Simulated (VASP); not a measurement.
Timings for LiVMoO6: LDA and r²SCAN

The system is a crystal of composition LiVMoO6. A run at the r²SCAN level (9 atoms, 8×8×4 k mesh) finished in 41 min in VASP, with 1 MPI rank on an AMD EPYC (Zen 5).

Cell: 9 atoms, space group Cm, edges of 3.718, 5.085 and 6.782 Å, angles of 110.7°, 90° and 111.4°, 12.27 Å³ per atom. Single points with forces and stress, computed with VASP 6.6.1. Settings: an 8×8×4 k mesh; no spin polarisation.

Method  Basis                                Gap (eV)  Pressure (GPa)  Largest force (eV/Å)  Wall time  Hardware
LDA     PAW (Li_sv, Mo_sv, O, V_sv), 750 eV  2.43      −13.4           1.489                 9.8 min    1 MPI rank, AMD EPYC 7R13 (Zen 3)
r²SCAN  PAW (Li_sv, Mo_sv, O, V_sv), 830 eV  2.77      −9.2            1.463                 41 min     1 MPI rank, AMD EPYC (Zen 5)

No cost ratio is given, since the runs differ in hardware and settings. The forces show that the atoms are well away from equilibrium. The time of r²SCAN includes a first step with PBE, which took 11 min.

Each step of the r²SCAN run was launched with:
    mpirun -np 1 vasp_std > vasp.out

Each time is the wall time of a single run on a host shared with other jobs, which makes it rough. Gaps are read on the k mesh, which can miss the band edges. Results belong to these settings; their convergence is not shown here.
